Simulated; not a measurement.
# The cost of calculations on C7H6Cl

C7H6Cl (SMILES Clc1ccccc[cH+]1) has 14 atoms, and is taken here with a charge of +1 and with spin multiplicity 1. A run at the CCSD(T)/def2-SVP level (146 basis functions) needed 31 s, on 4 threads of an Arm Neoverse V1. Every run below took under a minute.

Neighbour distances: C–Cl 1.72 Å, C–C 1.39 to 1.41 Å, C–H 1.09 Å. Single points, computed with an electronic-structure code. Each one ran with 4 threads of an Arm Neoverse V1.
- MP2 (def2-TZVPP, 343 functions; 12 frozen orbitals): 11 s; energy −729.16873 hartree, correlation energy −1.26546 hartree
- CCSD(T) (def2-SVP, 146 functions; 12 frozen orbitals): 31 s; energy −728.57684 hartree, correlation energy −1.12577 hartree

No ratio is drawn from the two times, since the runs differ in settings.

Another geometry was used too. Neighbour distances: C–Cl 1.70 Å, C–C 1.38 to 1.41 Å, C–H 1.08 Å. Single point, run with an electronic-structure code. Settings: def2-SVP (146 functions); no search from other starts. r²SCAN-D4 took 2.3 s on 4 threads of an Arm Neoverse V1. Result: energy −729.73238 hartree.

The CCSD(T)/def2-SVP run was launched with `dft run input.yaml --threads 4 --pin off --max-ram 7830MiB --events-out events.jsonl --progress --plain --runs-dir runs`.

Times are wall-clock times, each measured once on a host shared with other jobs, which makes it rough. The times of the program are those of a development build of December 2026. Unless noted, its times include a search for a lower state from other starts. The results hold for the settings shown, and need not be converged.
